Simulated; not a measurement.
# C2H6BNO: results and run times by method

C2H6BNO (SMILES NB1CCO1) has 11 atoms, and is taken here as neutral and with spin multiplicity 1. A run at the CCSD(T)/def2-TZVPP level (239 basis functions) took 56 s, on 4 threads of an Intel Xeon Platinum 8375C (Ice Lake).

Neighbour distances include: C–O 1.45 Å, B–O 1.39 Å, B–N 1.39 Å, C–C 1.54 Å. Single points, run with an electronic-structure code. Each run used 4 threads of an Intel Xeon Platinum 8375C (Ice Lake).

| Method | Basis | Energy (hartree) | Correlation energy (hartree) | HOMO–LUMO gap (eV) | Dipole (D) | Wall time | Notes |
| --- | --- | --- | --- | --- | --- | --- | --- |
| LDA | def2-TZVPP (239 functions) | −232.80911 | – | 6.37 | – | 0.95 s |  |
| BLYP-D4 | def2-TZVPP (239 functions) | −234.74229 | – | 6.13 | – | 1.6 s |  |
| B97M-V | def2-TZVPP (239 functions) | −234.79548 | – | 6.87 | – | 5.5 s |  |
| r²SCAN-D4 | def2-TZVPP (239 functions) | −234.68125 | – | 7.39 | 1.67 | 3.4 s | also forces |
| HSE06-D4 | def2-TZVPP (239 functions) | −234.53194 | – | 7.76 | – | 2.0 s |  |
| LC-ωPBE | def2-TZVPP (239 functions) | −234.66739 | – | 13.26 | – | 1.7 s |  |
| PBE0-D4 | def2-TZVPP (239 functions) | −234.54507 | – | 8.52 | – | 1.6 s |  |
| B2PLYP | def2-TZVPP (239 functions) | −234.62272 | – | – | – | 3.2 s | 5 frozen orbitals |
| MP2 | def2-QZVPP (465 functions) | −234.34121 | −0.93951 | – | – | 15 s | 5 frozen orbitals |
| RPA@PBE | def2-TZVPP (239 functions) | −234.75045 | −1.40980 | – | – | 3.6 s | 5 frozen orbitals |
| CCSD(T) | def2-TZVPP (239 functions) | −234.33631 | −0.94565 | – | – | 56 s | 5 frozen orbitals |

At the same numerical settings on the same kind of machine, B2PLYP/def2-TZVPP took about 2.0 times as long as BLYP-D4/def2-TZVPP, RPA@PBE/def2-TZVPP about 2.2 times and CCSD(T)/def2-TZVPP about 35 times. No ratio to BLYP-D4/def2-TZVPP is drawn for r²SCAN-D4/def2-TZVPP or MP2/def2-QZVPP, since the runs differ in settings.

Times are wall-clock times, each measured once on a shared host, where other jobs can slow it. The times of the program are those of a development build of December 2026. Unless noted, its times include a search for a lower state from other starts. The results hold for the settings shown, and need not be converged.
